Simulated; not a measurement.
MgAlPO5 at 2 levels of theory: results, times and hardware

The system is a periodic cell of composition MgAlPO5. A run at the r²SCAN level (32 atoms, 3×2×4 k mesh) took 3.1 min, on 1 thread of an Arm Neoverse V1. Every run below took under five minutes.

Cell: 32 atoms, space group P2_1/c, edges of 7.102, 10.292 and 5.249 Å, angles of 90°, 90.3° and 90°, 11.99 Å³ per atom. Single points with forces, stress, populations, fields on a grid and field gradients, computed with an electronic-structure code. Settings: a 3×2×4 k mesh; no spin polarisation. Hardware for each run: 1 thread of an Arm Neoverse V1.

Method  Basis        Gap (eV)  Pressure (GPa)  Largest force (eV/Å)  Wall time
PBE     PAW, 420 eV  5.29      7.1             0.724                 1.7 min
r²SCAN  PAW, 500 eV  5.90      1.9             0.255                 3.1 min

No cost ratio is given, since the runs differ in settings.

The r²SCAN run was launched with:
    dft run input.yaml --threads 1 --pin off --max-ram 2560MiB --backend cpu --events-out ev --progress --plain --runs-dir out

Each time is the wall time of a single run on a host shared with other jobs, which makes it rough. The program was a development build of December 2026, and later builds may differ in speed. Gaps are read on the k mesh, which can miss the band edges. Results belong to these settings; their convergence is not shown here.
